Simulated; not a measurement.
# C5H12AlN: results and run times by method

C5H12AlN has 19 atoms, and is taken here as neutral and with spin multiplicity 1. A run at the CCSD(T)/def2-SVP level (162 basis functions) took 51 s, on 4 threads of an Arm Neoverse V1, building on an earlier run. Every run below took under a minute.

Neighbour distances: Al–C 1.99 to 2.12 Å, C–N 1.17 to 1.41 Å, C–H 1.10 to 1.11 Å. Single points, computed with an electronic-structure code. Settings: no search from other starts; started from an earlier run. Hardware for each run: 4 threads of an Arm Neoverse V1.

| Method | Basis | Energy (hartree) | Correlation energy (hartree) | HOMO–LUMO gap (eV) | Dipole (D) | Wall time | Notes |
| --- | --- | --- | --- | --- | --- | --- | --- |
| PBE-D4 | def2-TZVP (295 functions) | −494.55291 | – | 3.52 | 7.26 | 4.3 s | also forces |
| r²SCAN-D4 | def2-TZVP (295 functions) | −494.84623 | – | 3.95 | – | 7.0 s |  |
| CAM-B3LYP-D4 | def2-TZVP (295 functions) | −494.90074 | – | 8.22 | – | 6.5 s |  |
| PBE0-D4 | def2-TZVP (295 functions) | −494.60756 | – | 5.74 | – | 6.5 s |  |
| ωB97M-V | def2-TZVP (295 functions) | −494.87516 | – | 10.06 | – | 17 s |  |
| MP2 | def2-TZVP (295 functions) | −493.89591 | −1.10726 | – | – | 6.0 s | 11 frozen orbitals |
| CCSD(T) | def2-SVP (162 functions) | −493.47307 | −1.04494 | – | – | 51 s | 11 frozen orbitals |

No ratio to PBE-D4/def2-TZVP is drawn for the higher levels, since the runs differ in settings.

The CCSD(T)/def2-SVP run was launched with `dft run in.yaml --threads 4 --pin off --events-out ev --progress --plain --max-ram 4787MiB`.

Each time is the wall time of a single run on a host shared with other jobs, which makes it rough. The times of the program are those of a development build of December 2026. The results hold for the settings shown, and need not be converged.
